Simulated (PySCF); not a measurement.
# What KT3 and PBE0 cost for C2H8GeOSi

C2H8GeOSi (SMILES O=C[SiH2][CH2][GeH3]) has 13 atoms, and is taken here as neutral and with spin multiplicity 1. An NMR calculation at the PBE0/pcSseg-1 level (156 basis functions) needed 12 s in PySCF, on 1 thread of an Arm Neoverse V2. Every run below took under a minute.

Neighbour distances include: Ge–C 1.97 Å, Si–C 1.87 to 1.93 Å, C–O 1.21 Å, Ge–H 1.53 to 1.55 Å. NMR calculations, computed with PySCF 2.14.0 (with in-house routines). Settings: density fitting. Hardware for each run: 1 thread of an Arm Neoverse V2.
- KT3 (pcSseg-2, 326 functions): 55 s; mean C shielding 72.5 ppm, mean H shielding 27.24 ppm, HOMO–LUMO gap 3.10 eV
- PBE0 (pcSseg-1, 156 functions; continuum solvent, tetrahydrofuran): 12 s; mean C shielding 67.2 ppm, mean H shielding 27.15 ppm, HOMO–LUMO gap 5.57 eV

No ratio is drawn from the two times, since the runs differ in settings.

Each time is the wall time of a single run on a shared host, where other jobs can slow it. The results hold for the settings shown, and need not be converged.
